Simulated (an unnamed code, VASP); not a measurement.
# How long does r²SCAN take for Ba3ScSb3?

The system is a crystal of composition Ba3ScSb3. A relaxation of cell and atoms at the r²SCAN+rVV10 level (7 atoms, 4×4×4 k mesh) took 65 s in the unnamed code, on 4 threads of an Arm Neoverse V1.

Starting cell: 7 atoms, space group Pm-3m, edges of 6.791 Å, angles of 90°, 44.73 Å³ per atom. Relaxation of cell and atoms, run with the unnamed code. Further output: fields on a grid. Settings: plane waves to 500 eV with PAW; a 4×4×4 k mesh; no spin polarisation. r²SCAN+rVV10 took 65 s on 4 threads of an Arm Neoverse V1. Result: relaxed volume 47.30 Å³/atom, no gap.

The cell is the same as at the start above. Single point with fields on a grid, run with VASP 6.6.1. Settings: plane waves to 500 eV with PAW (Ba_sv, Sb, Sc_sv); a 4×4×4 k mesh; no spin polarisation; PBEsol. Result: no gap, pressure 0.2 GPa.

The r²SCAN+rVV10 run was launched with `dft run input.yaml --threads 4 --pin off --max-ram 4608MiB --backend cpu --events-out ev --progress --plain --runs-dir out`.

Times are wall-clock times, each measured once on a shared host, where other jobs can slow it. The times of the unnamed code are those of a development build of December 2026. The results hold for the settings shown, and need not be converged.
